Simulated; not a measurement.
# RuAl14O24 at 3 levels of theory: results, times and hardware

The system is a supercell of composition RuAl14O24 with a charge of −2 per cell. A run at the HSE06 level (39 atoms, 1×1×1 shifted k mesh) took 31 s, on 8 threads of an AMD EPYC 9R45 (Zen 5), building on an earlier run.

Cell: 39 atoms, edges of 5.181, 10.361 and 10.361 Å, angles of 55.3°, 8.98 Å³ per atom. Single points with forces, computed with an electronic-structure code. Settings: a 1×1×1 shifted k mesh; spin-polarised; total moment held. Each one ran with 8 threads of an AMD EPYC 9R45 (Zen 5).

| Method | Basis | Gap (eV) | Largest force (eV/Å) | Net moment (μB) | Wall time | Notes |
| --- | --- | --- | --- | --- | --- | --- |
| PBE | PAW (an earlier set), 550 eV | 0.49 | 0.008 | 2.00 | 2.9 s |  |
| r²SCAN | PAW (an earlier set), 500 eV | 0.97 | 0.277 | 2.00 | 4.8 s |  |
| HSE06 | PAW (an earlier set), 420 eV | 2.60 | 0.636 | 2.00 | 31 s | started from an earlier run; also populations, field gradients and analysis of states |

No ratio to PBE is drawn for r²SCAN or HSE06, since the runs differ in settings.

The HSE06 run was launched with `dft run input.yaml --threads 8 --pin off --max-ram 18841MiB --backend cpu --events-out ev --progress --plain --runs-dir out`.

Times are wall-clock times, each measured once on a host shared with other jobs, which makes it rough. The times of the program are those of a development build of December 2026. With spin, its times can include a search for a lower state. Gaps lie between the cell's highest filled and lowest empty level on the k mesh. The 1×1×1 mesh is coarse, and a denser one would cost more. Results belong to these settings; their convergence is not shown here.
